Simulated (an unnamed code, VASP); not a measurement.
LiSi48O96: results and run times by method

The system is a supercell of composition LiSi48O96 with a charge of +1 per cell. A run at the HSE06 level (145 atoms, 1×1×1 k mesh) finished in 3.0 min in the unnamed code, on 8 threads of an Intel Xeon 6975P-C (Granite Rapids).

Cell: 145 atoms, edges of 11.362, 14.372 and 14.189 Å, angles of 90°, 90° and 108.4°, 15.16 Å³ per atom. Single points with forces, run with the unnamed code. Settings: no spin polarisation. Hardware for each run: 8 threads of an Intel Xeon 6975P-C (Granite Rapids).

Method  Basis                         k mesh         Gap (eV)  Largest force (eV/Å)  Wall time
PBE     PAW (an earlier set), 420 eV  1×1×1 shifted  5.79      0.019                 23 s
r²SCAN  PAW (an earlier set), 500 eV  1×1×1          6.01      0.313                 16 s
HSE06   PAW (an earlier set), 420 eV  1×1×1          7.16      0.359                 3.0 min

No ratio to PBE is drawn for r²SCAN or HSE06, since the runs differ in settings.

The cell is the same as above. Single points with forces and stress, computed with VASP 6.6.1. Settings: plane waves to 520 eV with PAW (Li_sv, O, Si); a 1×1×1 k mesh; no spin polarisation. Hardware for each run: one NVIDIA H100 GPU and 1 MPI rank on an Intel Xeon Platinum 8481C (Sapphire Rapids).

Method  Largest force (eV/Å)
PBE     0.037
r²SCAN  0.296

The HSE06 run was launched with:
    dft run input.yaml --threads 8 --pin off --max-ram 19783MiB --backend cpu --events-out ev --progress --plain --runs-dir out

Each time is the wall time of a single run on a shared host, where other jobs can slow it. The times of the unnamed code are those of a development build of December 2026. Gaps lie between the cell's highest filled and lowest empty level on the k mesh. The results hold for the settings shown, and need not be converged.
